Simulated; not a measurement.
The cost of calculations on Sr4

Sr4 has 4 atoms, and is taken here with a charge of −1 and with spin multiplicity 2. A run at the CCSD(T)/def2-TZVPD level (132 basis functions) took 2.5 min, on 4 threads of an Arm Neoverse V2, building on an earlier run. Every run below took under five minutes.

Neighbour distances: Sr–Sr 4.10 to 4.11 Å. Single points, computed with an electronic-structure code. Settings: unrestricted; no search from other starts. Hardware for each run: 4 threads of an Arm Neoverse V2.

Method    Basis                       Energy (hartree)  Correlation energy (hartree)  Wall time  Notes
PBE       def2-TZVPD (132 functions)  −122.84048        –                             3.2 s      core potential; started from an earlier run
revPBE    def2-TZVPD (132 functions)  −122.94494        –                             3.4 s      core potential; started from an earlier run
B97M-V    def2-TZVPD (132 functions)  −122.91023        –                             19 s       core potential; started from an earlier run
r²SCAN    def2-TZVPD (132 functions)  −122.87041        –                             33 s       core potential; started from an earlier run; also forces
HF        STO-3G (88 functions)       −12396.21421      –                             1.3 s
LC-ωPBE   def2-TZVPD (132 functions)  −122.88101        –                             11 s       core potential; started from an earlier run
PBE0      def2-TZVPD (132 functions)  −122.80970        –                             6.5 s      core potential; started from an earlier run
PBE-QIDH  def2-TZVPD (132 functions)  −122.58600        –                             8.0 s      no frozen orbitals; core potential; started from an earlier run
RPA@PBE   def2-TZVPD (132 functions)  −122.48111        −1.10725                      5.5 s      no frozen orbitals; core potential; started from an earlier run
CCSD(T)   def2-TZVPD (132 functions)  −122.17129        −0.74966                      2.5 min    no frozen orbitals; core potential; started from an earlier run

No ratio to PBE/def2-TZVPD is drawn for the higher levels, because of different settings or a start from an earlier run. The highest filled level lies above zero in at least one run, where the extra charge is then held only by the finite basis. ⟨S²⟩ of the unrestricted determinant reaches 2.77, against 0.75 for a pure spin state. The T1 diagnostic reaches 0.085, so coupled cluster is less dependable here than usual.

The CCSD(T)/def2-TZVPD run was launched with:
    dft run in.yaml --threads 4 --pin off --events-out ev --progress --plain --max-ram 3916MiB

Times are wall-clock times, each measured once on a host shared with other jobs, which makes it rough. The times of the program are those of a development build of December 2026. Results belong to these settings; their convergence is not shown here.
